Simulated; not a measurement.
# Timings for CHBFIn: HF and r²SCAN

CHBFIn (SMILES C#[B-][In+][F]) has 5 atoms, and is taken here as neutral and with spin multiplicity 1. A run at the r²SCAN-D4/def2-SVP level (73 basis functions) took 2.3 s, on 1 thread of an Intel Xeon at 2.5 GHz (Skylake/Cascade Lake). Every run below took under ten seconds.

Neighbour distances: In–F 2.03 Å, In–B 2.19 Å, B–C 1.31 Å, C–H 1.06 Å. Single points, run with an electronic-structure code. Each one ran with 1 thread of an Intel Xeon at 2.5 GHz (Skylake/Cascade Lake).

| Method | Basis | Energy (hartree) | HOMO–LUMO gap (eV) | Wall time | Notes |
| --- | --- | --- | --- | --- | --- |
| r²SCAN-D4 | def2-SVP (73 functions) | −353.28126 | 1.91 | 2.3 s | no search from other starts; core potential |
| HF | STO-3G (43 functions) | −5843.06764 | – | 1.2 s |  |

No cost ratio is given, since the runs differ in settings.

The r²SCAN-D4/def2-SVP run was launched with `dft run input.yaml --threads 1 --pin off --max-ram 2610MiB --events-out events.jsonl --progress --plain --runs-dir runs`.

Times are wall-clock times, each measured once on a shared host, where other jobs can slow it. The program was a development build of December 2026, and later builds may differ in speed. Unless noted, its times include a search for a lower state from other starts. Results belong to these settings; their convergence is not shown here.
